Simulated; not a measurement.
# C4H11ClSi: results and run times by method

C4H11ClSi (SMILES CC[SiH](Cl)CC) has 17 atoms, and is taken here as neutral and with spin multiplicity 1. A run at the r²SCAN-D4/def2-SVP level (147 basis functions) took 3.3 s, on 2 threads of an Arm Neoverse V2. Every run below took under ten seconds.

Neighbour distances include: Si–Cl 2.03 Å, Si–C 1.91 Å, C–C 1.53 Å, Si–H 1.47 Å. Single points, computed with an electronic-structure code. Each run used 2 threads of an Arm Neoverse V2.

| Method | Basis | Energy (hartree) | Wall time | Notes |
| --- | --- | --- | --- | --- |
| r²SCAN-D4 | def2-SVP (147 functions) | −908.30025 | 3.3 s | no search from other starts |
| HF | STO-3G (49 functions) | −896.32068 | 0.26 s |  |

No cost ratio is given, since the runs differ in settings.

The r²SCAN-D4/def2-SVP run was launched with `dft run input.yaml --threads 2 --pin off --max-ram 4350MiB --events-out events.jsonl --progress --plain --runs-dir runs`.

Times are wall-clock times, each measured once on a shared host, where other jobs can slow it. The times of the program are those of a development build of December 2026. Unless noted, its times include a search for a lower state from other starts. The results hold for the settings shown, and need not be converged.
